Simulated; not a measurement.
# C2H4Li2O: results and run times by method

C2H4Li2O has 9 atoms, and is taken here as neutral and with spin multiplicity 1. A run at the r²SCAN-D4/def2-SVP level (80 basis functions) took 0.92 s, on 1 thread of an AMD EPYC 9B45 (Zen 5).

Neighbour distances include: C–O 1.32 Å, C–C 1.34 Å, Li–O 1.65 to 1.94 Å, Li–C 2.14 to 2.39 Å. Single points, run with an electronic-structure code. Hardware for each run: 1 thread of an AMD EPYC 9B45 (Zen 5).

| Method | Basis | Energy (hartree) | Wall time | Notes |
| --- | --- | --- | --- | --- |
| r²SCAN-D4 | def2-SVP (80 functions) | −168.64821 | 0.92 s | no search from other starts |
| HF | STO-3G (29 functions) | −165.64545 | 0.10 s |  |

No cost ratio is given, since the runs differ in settings.

The r²SCAN-D4/def2-SVP run was launched with `dft run input.yaml --threads 1 --pin off --max-ram 2610MiB --events-out events.jsonl --progress --plain --runs-dir runs`.

Times are wall-clock times, each measured once on a shared host, where other jobs can slow it. The program was a development build of December 2026, and later builds may differ in speed. Unless noted, its times include a search for a lower state from other starts. The results hold for the settings shown, and need not be converged.
